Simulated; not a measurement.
# What PBE and PBE-QIDH cost for Ni2Br4

Ni2Br4 has 6 atoms, and is taken here as neutral and with spin multiplicity 5, which need not be its ground state. A run at the PBE-QIDH/def2-TZVP level (282 basis functions) needed 3.1 min, on 4 threads of an Intel Xeon Platinum 8559C (Emerald Rapids), building on an earlier run. Every run below took under five minutes.

Neighbour distances: Ni–Br 2.23 to 2.42 Å. Single points, run with an electronic-structure code. Settings: def2-TZVP (282 functions); unrestricted; no search from other starts; started from an earlier run. Hardware for each run: 4 threads of an Intel Xeon Platinum 8559C (Emerald Rapids).

| Method | Energy (hartree) | Wall time | Notes |
| --- | --- | --- | --- |
| PBE-D4 | −13311.53383 | 10 s |  |
| r²SCAN-D4 | −13313.47068 | 54 s |  |
| PBE0-D4 | −13311.87304 | 57 s |  |
| r²SCANh-D4 | −13313.42472 | 70 s |  |
| PBE-QIDH | −13310.24458 | 3.1 min | 46 frozen orbitals |

No ratio to PBE-D4 is drawn for the higher levels, because of a start from an earlier run.

The PBE-QIDH run was launched with `dft run in.yaml --threads 4 --pin off --events-out ev --progress --plain --max-ram 8704MiB`.

Each time is the wall time of a single run on a shared host, where other jobs can slow it. The program was a development build of December 2026, and later builds may differ in speed. The results hold for the settings shown, and need not be converged.
